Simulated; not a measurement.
# How long does LC-ωPBE take for C4H9LiO?

C4H9LiO (SMILES [Li][O]C(C)(C)C) has 15 atoms, and is taken here as neutral and with spin multiplicity 3, which need not be its ground state. A run at the LC-ωPBE/aug-pcseg-2 level (461 basis functions) needed 5.0 min, on 4 threads of an AMD EPYC 7B13 (Zen 3).

Neighbour distances: C–O 1.37 Å, C–C 1.53 Å, Li–O 1.58 Å, C–H 1.09 Å. Single point, run with an electronic-structure code. Settings: aug-pcseg-2 (461 functions); unrestricted. LC-ωPBE took 5.0 min on 4 threads of an AMD EPYC 7B13 (Zen 3). Result: energy −240.42305 hartree.

Another geometry was used too. Neighbour distances: C–O 1.38 Å, C–C 1.54 Å, Li–O 1.53 Å, C–H 1.09 Å. Single point, computed with an electronic-structure code. Settings: def2-SVP (124 functions); unrestricted; no search from other starts. r²SCAN-D4 took 15 s on 2 threads of an Intel Xeon at 2.7 GHz. Result: energy −240.16238 hartree.

The LC-ωPBE/aug-pcseg-2 run was launched with `dft run in.yaml --threads 4 --pin off --events-out ev --progress --plain --max-ram 10444MiB`.

Each time is the wall time of a single run on a shared host, where other jobs can slow it. The program was a development build of December 2026, and later builds may differ in speed. Unless noted, its times include a search for a lower state from other starts. The results hold for the settings shown, and need not be converged.
